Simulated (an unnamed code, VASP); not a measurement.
The cost of calculations on AuAgCl4

The system is a crystal of composition AuAgCl4. A relaxation of cell and atoms at the r²SCAN+rVV10 level (6 atoms, 6×6×4 k mesh) needed 66 s in the unnamed code, on 2 threads of an Arm Neoverse V2.

Starting cell: 6 atoms, space group P4/mmm, edges of 4.481, 4.481 and 6.363 Å, angles of 90°, 21.29 Å³ per atom. Relaxation of cell and atoms, computed with the unnamed code. Further output: fields on a grid. Settings: plane waves to 500 eV with PAW; a 6×6×4 k mesh; no spin polarisation. r²SCAN+rVV10 took 66 s on 2 threads of an Arm Neoverse V2. Result: relaxed volume 21.88 Å³/atom, no gap.

The cell is the same as at the start above. Single point with forces and stress, computed with VASP 6.6.1. Settings: plane waves to 500 eV with PAW (Ag, Au, Cl); a 4×4×4 k mesh; no spin polarisation; PBEsol. Result: no gap, pressure −0.1 GPa.

The r²SCAN+rVV10 run was launched with:
    dft run input.yaml --threads 2 --pin off --max-ram 2211MiB --backend cpu --events-out ev --progress --plain --runs-dir out

Times are wall-clock times, each measured once on a shared host, where other jobs can slow it. The unnamed code was a development build of December 2026, and later builds may differ in speed. The results hold for the settings shown, and need not be converged.
